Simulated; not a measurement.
# The cost of calculations on AgCdF4

The system is a crystal of composition AgCdF4. A run at the r²SCAN level (6 atoms, 10×10×8 k mesh) needed 39 s, on 4 threads of an Arm Neoverse V1. Every run below took under a minute.

Cell: 6 atoms, space group P4/mmm, edges of 3.886, 3.886 and 5.454 Å, angles of 90°, 13.72 Å³ per atom. Single points with forces, stress and populations, computed with an electronic-structure code. Hardware for each run: 4 threads of an Arm Neoverse V1.

| Method | Basis | k mesh | Gap (eV) | Pressure (GPa) | Largest force (eV/Å) | Net moment (μB) | Wall time | Notes |
| --- | --- | --- | --- | --- | --- | --- | --- | --- |
| PBE | PAW, 420 eV | 4×4×4 | none | 0.0 | 0.006 | 1.00 | 3.8 s | spin-polarised |
| PBEsol | PAW, 420 eV | 10×10×8 | none | −5.2 | 0.014 | 1.00 | 48 s | spin-polarised; also bands on a path, DOS, Bader charges and fields on a grid |
| r²SCAN | PAW, 500 eV | 10×10×8 | none | −5.1 | 0.000 | – | 39 s | no spin polarisation; also bands on a path, DOS, Bader charges and fields on a grid |

No ratio to PBE is drawn for r²SCAN, since the runs differ in settings.

The r²SCAN run was launched with `dft run input.yaml --threads 4 --pin off --max-ram 8192MiB --backend cpu --events-out ev --progress --plain --runs-dir out`.

Times are wall-clock times, each measured once on a host shared with other jobs, which makes it rough. The program was a development build of December 2026, and later builds may differ in speed. With spin, its times can include a search for a lower state. Results belong to these settings; their convergence is not shown here.
